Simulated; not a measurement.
# How long does MP2 take for Si5O5?

Si5O5 has 10 atoms, and is taken here with a charge of +1 and with spin multiplicity 2. A run at the MP2/def2-SVP level (160 basis functions) took 6.5 s, on 4 threads of an Arm Neoverse V2, building on an earlier run. Every run below took under a minute.

Neighbour distances: Si–O 1.63 to 1.89 Å. Single points, run with an electronic-structure code. Settings: unrestricted; no search from other starts. Each one ran with 4 threads of an Arm Neoverse V2.

| Method | Basis | Energy (hartree) | Correlation energy (hartree) | Wall time | Notes |
| --- | --- | --- | --- | --- | --- |
| PBE-D4 | def2-TZVP (340 functions) | −1822.77788 | – | 9.0 s | started from an earlier run |
| r²SCAN-D4 | def2-TZVP (340 functions) | −1823.56375 | – | 22 s | started from an earlier run |
| HF | STO-3G (70 functions) | −1797.36056 | – | 0.95 s |  |
| LC-ωPBE | def2-TZVP (340 functions) | −1823.12693 | – | 34 s | started from an earlier run |
| PBE0-D4 | def2-TZVP (340 functions) | −1822.87889 | – | 45 s | started from an earlier run; also forces |
| B2PLYP | def2-TZVP (340 functions) | −1823.06604 | – | 47 s | 30 frozen orbitals; started from an earlier run |
| MP2 | def2-SVP (160 functions) | −1819.56390 | −1.25037 | 6.5 s | 30 frozen orbitals; started from an earlier run |

No ratio to PBE-D4/def2-TZVP is drawn for the higher levels, because of different settings or a start from an earlier run.

The MP2/def2-SVP run was launched with `dft run in.yaml --threads 4 --pin off --events-out ev --progress --plain --max-ram 6963MiB`.

Times are wall-clock times, each measured once on a shared host, where other jobs can slow it. The program was a development build of December 2026, and later builds may differ in speed. The results hold for the settings shown, and need not be converged.
